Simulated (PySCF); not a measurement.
# Timings for CH7B3O4Si: X3LYP and PBE0

CH7B3O4Si (SMILES CB1OBOB(O[SiH3])O1) has 16 atoms, and is taken here as neutral and with spin multiplicity 1. An NMR calculation at the PBE0/pcSseg-1 level (195 basis functions) finished in 28 s in PySCF, on 1 thread of an Arm Neoverse V2. Every run below took under a minute.

Neighbour distances include: Si–O 1.62 Å, B–O 1.32 to 1.38 Å, B–C 1.59 Å, Si–H 1.46 Å. NMR calculations, computed with PySCF 2.14.0 (with in-house routines). Settings: density fitting. Each run used 1 thread of an Arm Neoverse V2.
- PBE0 (pcSseg-1, 195 functions; also field gradients): 28 s; mean C shielding 186.7 ppm, mean H shielding 28.63 ppm, HOMO–LUMO gap 9.11 eV
- X3LYP (6-31G*, 144 functions): 16 s; mean C shielding 192.4 ppm, mean H shielding 29.39 ppm, HOMO–LUMO gap 8.92 eV

No ratio is drawn from the two times, since the runs differ in settings.

Times are wall-clock times, each measured once on a host shared with other jobs, which makes it rough. The results hold for the settings shown, and need not be converged.
